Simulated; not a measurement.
# LiHTeO4: results and run times by method

The system is a crystal of composition LiHTeO4. A run at the r²SCAN level (14 atoms, 5×4×5 k mesh) needed 58 s, on 1 thread of an AMD EPYC 9R14 (Zen 4).

Cell: 14 atoms, space group P2_1, edges of 5.063, 6.119 and 5.116 Å, angles of 90°, 101.6° and 90°, 11.09 Å³ per atom. Single points with forces, stress, populations and field gradients, run with an electronic-structure code. Settings: a 5×4×5 k mesh; no spin polarisation. Each run used 1 thread of an AMD EPYC 9R14 (Zen 4).
- LDA (plane waves to 420 eV with PAW): 33 s; gap 1.43 eV, pressure −7.4 GPa, largest force 0.598 eV/Å
- PBE (plane waves to 420 eV with PAW): 31 s; gap 1.58 eV, pressure 0.1 GPa, largest force 0.150 eV/Å
- r²SCAN (plane waves to 500 eV with PAW; also fields on a grid): 58 s; gap 2.06 eV, pressure −5.9 GPa, largest force 0.693 eV/Å

No ratio to PBE is drawn for r²SCAN, since the runs differ in settings.

The r²SCAN run was launched with `dft run input.yaml --threads 1 --pin off --max-ram 2560MiB --backend cpu --events-out ev --progress --plain --runs-dir out`.

Times are wall-clock times, each measured once on a host shared with other jobs, which makes it rough. The times of the program are those of a development build of December 2026. Gaps are read on the k mesh, which can miss the band edges. Results belong to these settings; their convergence is not shown here.
